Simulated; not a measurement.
# TaW31S64: results and run times by method

The system is a supercell of composition TaW31S64 with a charge of −1 per cell. A run at the HSE06 level (96 atoms, 1×1×1 shifted k mesh) finished in 47 s, on one NVIDIA H100 GPU and 4 threads of an AMD EPYC 7R13 (Zen 3), building on an earlier run. Every run below took under a minute.

Cell: 96 atoms, edges of 12.508, 12.508 and 12.165 Å, angles of 90°, 90° and 120°, 17.17 Å³ per atom. Single points with forces, computed with an electronic-structure code. Settings: no spin polarisation. Hardware for each run: one NVIDIA H100 GPU and 4 threads of an AMD EPYC 7R13 (Zen 3).
- PBE (plane waves to 420 eV with PAW (an earlier set); 2×2×2 shifted mesh; started from an earlier run; also populations and analysis of states): 20 s; gap 1.18 eV, largest force 0.044 eV/Å
- r²SCAN (plane waves to 500 eV with PAW (an earlier set); 1×1×1 shifted mesh): 12 s; gap 1.51 eV, largest force 0.290 eV/Å
- HSE06 (plane waves to 420 eV with PAW (an earlier set); 1×1×1 shifted mesh; started from an earlier run; also populations and analysis of states): 47 s; gap 1.95 eV, largest force 0.518 eV/Å

No ratio to PBE is drawn for r²SCAN or HSE06, since the runs differ in settings.

Times are wall-clock times, each measured once on a shared host, where other jobs can slow it. Other jobs may have used the GPU too. The program was a development build of December 2026, and later builds may differ in speed. Gaps lie between the cell's highest filled and lowest empty level on the k mesh. Results belong to these settings; their convergence is not shown here.
